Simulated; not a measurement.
# The cost of calculations on C11H10O3Ti

C11H10O3Ti has 25 atoms, and is taken here as neutral and with spin multiplicity 3, which need not be its ground state. A run at the PBE0-D4/def2-TZVP level (539 basis functions) finished in 19 s, on one NVIDIA H100 GPU and 2 threads of an AMD EPYC 7R13 (Zen 3). Every run below took under a minute.

Neighbour distances include: Ti–O 1.93 Å, Ti–C 2.37 to 2.41 Å, C–O 1.20 to 1.35 Å, C–C 1.41 to 1.42 Å. Single points, computed with an electronic-structure code. Settings: def2-TZVP (539 functions); unrestricted; no search from other starts; density fitting. Hardware for each run: one NVIDIA H100 GPU and 2 threads of an AMD EPYC 7R13 (Zen 3).

| Method | Energy (hartree) | Wall time | Notes |
| --- | --- | --- | --- |
| PBE-D4 | −1499.69534 | 15 s | started from an earlier run |
| r²SCAN-D4 | −1500.29572 | 14 s | started from an earlier run |
| PBE0-D4 | −1499.72496 | 19 s |  |

No ratio to PBE-D4 is drawn for r²SCAN-D4 or PBE0-D4, because of different settings or a start from an earlier run.

The PBE0-D4 run was launched with `dft run in.yaml --threads 2 --pin off --events-out ev --progress --plain --max-ram 32768MiB --backend cuda --devices 0, --max-vram 18GiB`.

Each time is the wall time of a single run on a shared host, where other jobs can slow it. Other jobs may have used the GPU too. The times of the program are those of a development build of December 2026. Results belong to these settings; their convergence is not shown here.
